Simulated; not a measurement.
# C2H9N2V: results and run times by method

C2H9N2V has 14 atoms, and is taken here with a charge of +1 and with spin multiplicity 2. A run at the MP2/def2-TZVPP level (314 basis functions) needed 45 s, on one NVIDIA H100 GPU and 1 thread of an AMD EPYC 7R13 (Zen 3).

Neighbour distances: V–N 1.59 to 1.81 Å, V–C 2.02 Å, N–H 1.01 to 1.02 Å, C–H 1.10 to 1.11 Å. The geometry need not be a minimum. Single points, run with an electronic-structure code. Settings: unrestricted.

| Method | Basis | Energy (hartree) | Correlation energy (hartree) | Wall time | Hardware | Notes |
| --- | --- | --- | --- | --- | --- | --- |
| PBE | def2-SVP (132 functions) | −1134.11965 | – | 18 s | 1 thread, AMD EPYC 7R13 (Zen 3) |  |
| r²SCAN | def2-SVP (132 functions) | −1134.43637 | – | 43 s | 1 thread, AMD EPYC 7R13 (Zen 3) |  |
| B3LYP | def2-SVP (132 functions) | −1134.56928 | – | 19 s | 1 thread, AMD EPYC 7R13 (Zen 3) |  |
| PBE0 | def2-SVP (132 functions) | −1134.09676 | – | 25 s | 1 thread, AMD EPYC 7R13 (Zen 3) |  |
| ωB97M-V | def2-SVP (132 functions) | −1134.34101 | – | 83 s | 1 thread, AMD EPYC 7R13 (Zen 3) |  |
| B2PLYP | def2-SVP (132 functions) | −1134.04068 | – | 1.7 min | 1 thread, AMD EPYC 7R13 (Zen 3) | 13 frozen orbitals |
| MP2 | def2-TZVPP (314 functions) | −1133.35373 | −0.90969 | 45 s | 1 × NVIDIA H100 + 1 thread, AMD EPYC 7R13 (Zen 3) | 13 frozen orbitals |

No ratio to PBE/def2-SVP is drawn for the higher levels, because of different hardware or settings or searches for a lower state. ⟨S²⟩ of the unrestricted determinant reaches 2.06, against 0.75 for a pure spin state.

The MP2/def2-TZVPP run was launched with `dft run in.yaml --threads 1 --pin off --events-out ev --progress --plain --max-ram 24576MiB --backend cuda --devices 0, --max-vram 18GiB`.

Times are wall-clock times, each measured once on a host shared with other jobs, which makes it rough. Other jobs may have used the GPU too. The times of the program are those of a development build of December 2026. Unless noted, its times include a search for a lower state from other starts. Results belong to these settings; their convergence is not shown here.
